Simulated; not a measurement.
# Al3B: results and run times by method

Al3B has 4 atoms, and is taken here as neutral and with spin multiplicity 1. A run at the PBE0-D4/def2-TZVPD level (166 basis functions) took 2.0 s, on 4 threads of an Arm Neoverse V1, building on an earlier run.

Neighbour distances: Al–B 1.98 to 2.06 Å. Single points, computed with an electronic-structure code. Settings: def2-TZVPD (166 functions); no search from other starts; started from an earlier run. Each run used 4 threads of an Arm Neoverse V1.

| Method | Energy (hartree) | HOMO–LUMO gap (eV) | Wall time |
| --- | --- | --- | --- |
| PBE-D4 | −751.59789 | – | 1.5 s |
| r²SCAN-D4 | −751.91726 | – | 3.3 s |
| PBE0-D4 | −751.64779 | 1.00 | 2.0 s |

No ratio to PBE-D4 is drawn for r²SCAN-D4 or PBE0-D4, because of a start from an earlier run.

The PBE0-D4 run was launched with `dft run in.yaml --threads 4 --pin off --events-out ev --progress --plain --max-ram 3916MiB`.

Each time is the wall time of a single run on a host shared with other jobs, which makes it rough. The program was a development build of December 2026, and later builds may differ in speed. Results belong to these settings; their convergence is not shown here.
